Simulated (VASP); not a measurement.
# Sr3Hg3 at 2 levels of theory: results, times and hardware

The system is a slab of composition Sr3Hg3. A run at the r²SCAN level (6 atoms, 5×5×1 k mesh) took 5.4 min in VASP, with 1 MPI rank on an AMD EPYC (Zen 5). Every run below took under ten minutes.

Cell: 6 atoms, edges of 3.955, 3.955 and 19.887 Å, angles of 90°. Single points with forces and stress, run with VASP 6.6.1. Settings: a 5×5×1 k mesh; no spin polarisation.

| Method | Basis | Gap (eV) | Largest force (eV/Å) | Wall time | Hardware | Notes |
| --- | --- | --- | --- | --- | --- | --- |
| PBE | PAW (Hg, Sr_sv), 400 eV | none | 0.225 | 88 s | 1 MPI rank, AMD EPYC 7R13 (Zen 3) | also fields on a grid |
| r²SCAN | PAW (Hg, Sr_sv), 440 eV | none | 0.250 | 5.4 min | 1 MPI rank, AMD EPYC (Zen 5) |  |

No cost ratio is given, since the runs differ in hardware and settings. The time of r²SCAN includes a first step with PBE, which took 72 s.

Each step of the r²SCAN run was launched with `mpirun -np 1 vasp_std > vasp.out`.

Each time is the wall time of a single run on a host shared with other jobs, which makes it rough. The results hold for the settings shown, and need not be converged.
